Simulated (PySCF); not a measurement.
# How long does B3LYP take for C7H3F2NS?

C7H3F2NS (SMILES Fc1cncc2scc(F)c12) has 14 atoms, and is taken here as neutral and with spin multiplicity 1. A TDDFT calculation at the B3LYP/def2-SVPD level (257 basis functions) finished in 2.2 min in PySCF, on 1 thread of an Intel Xeon at 2.5 GHz. Every run below took under five minutes.

Neighbour distances include: C–S 1.73 to 1.74 Å, C–F 1.32 Å, C–N 1.32 to 1.34 Å, C–C 1.36 to 1.43 Å. TDDFT calculation with polarisability, computed with PySCF 2.14.0 (with in-house routines). Settings: def2-SVPD (257 functions); density fitting; continuum solvent, chloroform. B3LYP (6 singlets) took 2.2 min on 1 thread of an Intel Xeon at 2.5 GHz. Result: lowest singlet excitation 4.31 eV, HOMO–LUMO gap 4.82 eV.

The geometry is the same as above. NMR calculation, run with PySCF 2.14.0 (with in-house routines). Settings: pcSseg-1 (209 functions); density fitting; continuum solvent, tetrahydrofuran. PBE0 took 94 s on 1 thread of an Intel Xeon at 2.5 GHz. Result: mean C shielding 43.4 ppm, mean H shielding 22.90 ppm, HOMO–LUMO gap 5.21 eV.

Each time is the wall time of a single run on a shared host, where other jobs can slow it. The results hold for the settings shown, and need not be converged.
